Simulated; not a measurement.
# Timings for GdPt2Si2: PBE and r²SCAN

The system is a crystal of composition GdPt2Si2. A run at the r²SCAN level (10 atoms, 6×6×4 k mesh) finished in 53 s, on 4 threads of an Arm Neoverse V2.

Cell: 10 atoms, space group P4/nmm, edges of 4.219, 4.219 and 9.889 Å, angles of 90°, 17.61 Å³ per atom. Single points with forces, stress, populations and fields on a grid, run with an electronic-structure code. Settings: a 6×6×4 k mesh; spin-polarised. Hardware for each run: 4 threads of an Arm Neoverse V2.

| Method | Basis | Gap (eV) | Pressure (GPa) | Largest force (eV/Å) | Net moment (μB) | Wall time |
| --- | --- | --- | --- | --- | --- | --- |
| PBE | PAW, 420 eV | none | 0.0 | 0.013 | 0.00 | 41 s |
| r²SCAN | PAW, 500 eV | none | −2.7 | 0.083 | 14.74 | 53 s |

No cost ratio is given, since the runs differ in settings.

The r²SCAN run was launched with `dft run input.yaml --threads 4 --pin off --max-ram 8192MiB --backend cpu --events-out ev --progress --plain --runs-dir out`.

Times are wall-clock times, each measured once on a shared host, where other jobs can slow it. The program was a development build of December 2026, and later builds may differ in speed. With spin, its times can include a search for a lower state. The results hold for the settings shown, and need not be converged.
